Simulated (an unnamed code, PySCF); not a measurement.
C3H9BrSi: results and run times by method

C3H9BrSi (SMILES [SiH3]CCCBr) has 14 atoms, and is taken here as neutral and with spin multiplicity 1. A run at the CCSD(T)/def2-SVP level (137 basis functions) took 16 s in the unnamed code, on 2 threads of an Intel Xeon 6975P-C (Granite Rapids).

Neighbour distances include: C–Br 1.96 Å, Si–C 1.91 Å, C–C 1.52 to 1.53 Å, Si–H 1.46 Å. TDDFT calculations with polarisability, computed with PySCF 2.14.0 (with in-house routines). Settings: def2-SVPD (197 functions); density fitting. Hardware for each run: 1 thread of an Arm Neoverse V2.

Method  Lowest singlet excitation (eV)  HOMO–LUMO gap (eV)  Notes
KT2     5.65                            5.42                3 singlets and 2 triplets
PBE0    6.15                            7.62                6 singlets and 2 triplets

Another geometry was used too. Neighbour distances include: C–Br 1.98 Å, Si–C 1.90 Å, C–C 1.52 to 1.54 Å, Si–H 1.49 to 1.50 Å. Single points, computed with the unnamed code. Each one ran with 2 threads of an Intel Xeon 6975P-C (Granite Rapids).

Method   Basis                       Energy (hartree)  Correlation energy (hartree)  Wall time  Notes
MP2      def2-TZVPP (309 functions)  −2981.18029       −0.93382                      9.9 s      17 frozen orbitals
CCSD(T)  def2-SVP (137 functions)    −2980.55256       −0.85327                      16 s       17 frozen orbitals

No cost ratio is given, since the runs differ in settings.

Another geometry was used too. Neighbour distances include: C–Br 1.96 Å, Si–C 1.91 Å, C–C 1.52 Å, Si–H 1.46 Å. Single point, computed with the unnamed code. Settings: def2-SVP (137 functions); no search from other starts. r²SCAN-D4 took 2.2 s on 2 threads of an Intel Xeon 6975P-C (Granite Rapids). Result: energy −2982.77968 hartree, HOMO–LUMO gap 6.17 eV.

The CCSD(T)/def2-SVP run was launched with:
    dft run input.yaml --threads 2 --pin off --max-ram 5220MiB --events-out events.jsonl --progress --plain --runs-dir runs

Times are wall-clock times, each measured once on a shared host, where other jobs can slow it. The unnamed code was a development build of December 2026, and later builds may differ in speed. Unless noted, its times include a search for a lower state from other starts. Results belong to these settings; their convergence is not shown here.
